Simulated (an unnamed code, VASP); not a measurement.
The cost of calculations on Rh22

The system is an interface cell of composition Rh22. A relaxation of the atoms and part of the cell at the r²SCAN+rVV10 level (22 atoms, 10×4×4 k mesh) finished in 18 min in the unnamed code, on 4 threads of an Intel Xeon 6975P-C (Granite Rapids).

Starting cell: 22 atoms, edges of 2.678, 8.035 and 15.632 Å, angles of 90°. Relaxation of the atoms and part of the cell, run with the unnamed code. Settings: plane waves to 500 eV with PAW (an earlier set); a 10×4×4 k mesh; no spin polarisation. r²SCAN+rVV10 took 18 min on 4 threads of an Intel Xeon 6975P-C (Granite Rapids). Result: no gap.

Another structure of this composition: 22 atoms, edges of 2.708, 6.056 and 20.041 Å, angles of 90°, 90° and 102.9°. Single point with forces and stress, run with VASP 6.6.1. Settings: plane waves to 400 eV with PAW (Rh_pv); a 9×9×2 k mesh; no spin polarisation; PBE. Result: no gap, largest force 0.040 eV/Å.

The r²SCAN+rVV10 run was launched with:
    dft run input.yaml --threads 4 --pin off --max-ram 12288MiB --backend cpu --events-out ev --progress --plain --runs-dir out

Times are wall-clock times, each measured once on a shared host, where other jobs can slow it. The times of the unnamed code are those of a development build of December 2026. Results belong to these settings; their convergence is not shown here.
